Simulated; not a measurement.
# What HF and r²SCAN cost for CO3S

CO3S (SMILES O=C=O.O=S) has 5 atoms, and is taken here as neutral and with spin multiplicity 1. A run at the r²SCAN-D4/def2-SVP level (74 basis functions) finished in 6.0 s, on 1 thread of an AMD EPYC (Zen 3). Every run below took under ten seconds.

Neighbour distances: S–O 1.47 Å, C–O 1.14 to 1.15 Å. No bond of normal length joins CO2 and SO, which come within 2.73 Å. Single points, computed with an electronic-structure code. Each run used 1 thread of an AMD EPYC (Zen 3).
- r²SCAN-D4 (def2-SVP, 74 functions; no search from other starts): 6.0 s; energy −661.40796 hartree
- HF (STO-3G, 29 functions): 1.1 s; energy −651.94351 hartree

No ratio is drawn from the two times, since the runs differ in settings.

The r²SCAN-D4/def2-SVP run was launched with `dft run input.yaml --threads 1 --pin off --max-ram 2610MiB --events-out events.jsonl --progress --plain --runs-dir runs`.

Each time is the wall time of a single run on a host shared with other jobs, which makes it rough. The times of the program are those of a development build of December 2026. Unless noted, its times include a search for a lower state from other starts. The results hold for the settings shown, and need not be converged.
